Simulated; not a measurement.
# How long does CCSD(T) take for CH7ClOSi2?

CH7ClOSi2 (SMILES C[SiH2][SiH](O)Cl) has 12 atoms, and is taken here as neutral and with spin multiplicity 1. A run at the CCSD(T)/def2-TZVPP level (286 basis functions) finished in 4.3 min, on 4 threads of an Arm Neoverse V2. Every run below took under five minutes.

Neighbour distances include: Si–Cl 2.07 Å, Si–Si 2.34 Å, Si–O 1.64 Å, Si–C 1.87 Å. Single points, computed with an electronic-structure code. Each one ran with 4 threads of an Arm Neoverse V2.

| Method | Basis | Energy (hartree) | Correlation energy (hartree) | HOMO–LUMO gap (eV) | Dipole (D) | Wall time | Notes |
| --- | --- | --- | --- | --- | --- | --- | --- |
| LDA | def2-TZVPP (286 functions) | −1152.16499 | – | 5.42 | – | 1.6 s |  |
| revPBE-D4 | def2-TZVPP (286 functions) | −1156.70288 | – | 5.62 | – | 2.5 s |  |
| B97M-V | def2-TZVPP (286 functions) | −1156.63471 | – | 6.04 | – | 12 s |  |
| r²SCAN-D4 | def2-TZVPP (286 functions) | −1156.77967 | – | 6.18 | 1.01 | 6.5 s | also forces |
| HSE06-D4 | def2-TZVPP (286 functions) | −1156.37634 | – | 6.83 | – | 4.7 s |  |
| LC-ωPBE | def2-TZVPP (286 functions) | −1156.54995 | – | 12.36 | – | 3.4 s |  |
| PBE0-D4 | def2-TZVPP (286 functions) | −1156.40405 | – | 7.60 | – | 4.5 s |  |
| B2PLYP | def2-TZVPP (286 functions) | −1156.46063 | – | – | – | 7.0 s | 17 frozen orbitals |
| MP2 | def2-QZVPP (534 functions) | −1155.33277 | −0.92325 | – | – | 30 s | 17 frozen orbitals |
| RPA@PBE | def2-TZVPP (286 functions) | −1155.75842 | −1.45173 | – | – | 6.5 s | 17 frozen orbitals |
| CCSD(T) | def2-TZVPP (286 functions) | −1155.32261 | −0.94958 | – | – | 4.3 min | 17 frozen orbitals |

On like hardware and at like settings, B2PLYP/def2-TZVPP took about 4.4 times as long as LDA/def2-TZVPP, RPA@PBE/def2-TZVPP about 4.1 times and CCSD(T)/def2-TZVPP about 160 times. No ratio to LDA/def2-TZVPP is drawn for r²SCAN-D4/def2-TZVPP or MP2/def2-QZVPP, since the runs differ in settings.

The CCSD(T)/def2-TZVPP run was launched with `dft run in.yaml --threads 4 --pin off --events-out ev --progress --plain --max-ram 10444MiB`.

Each time is the wall time of a single run on a host shared with other jobs, which makes it rough. The times of the program are those of a development build of December 2026. Unless noted, its times include a search for a lower state from other starts. Results belong to these settings; their convergence is not shown here.
